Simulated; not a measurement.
# What PBEsol and r²SCAN cost for Sr3MoP4

The system is a crystal of composition Sr3MoP4. A relaxation of cell and atoms at the r²SCAN+rVV10 level (8 atoms, 6×4×4 k mesh) took 98 s, on 4 threads of an Arm Neoverse V1.

Starting cell: 8 atoms, space group Pmmm, edges of 3.900, 5.632 and 8.624 Å, angles of 90°, 23.68 Å³ per atom. Relaxation of cell and atoms, run with an electronic-structure code. Settings: plane waves to 500 eV with PAW; a 6×4×4 k mesh; no spin polarisation. r²SCAN+rVV10 took 98 s on 4 threads of an Arm Neoverse V1. Result: relaxed volume 24.08 Å³/atom, no gap.

Starting cell: 8 atoms, space group Pmmm, edges of 4.576, 6.461 and 9.158 Å, angles of 90°, 33.85 Å³ per atom. Relaxation of cell and atoms, run with an electronic-structure code. Settings: plane waves to 420 eV with PAW; a 6×4×2 k mesh; no spin polarisation. PBEsol took 35 s on 4 threads of an Arm Neoverse V1. Result: relaxed volume 23.68 Å³/atom, no gap.

The r²SCAN+rVV10 run was launched with `dft run input.yaml --threads 4 --pin off --max-ram 4608MiB --backend cpu --events-out ev --progress --plain --runs-dir out`.

Each time is the wall time of a single run on a host shared with other jobs, which makes it rough. The times of the program are those of a development build of December 2026. The results hold for the settings shown, and need not be converged.
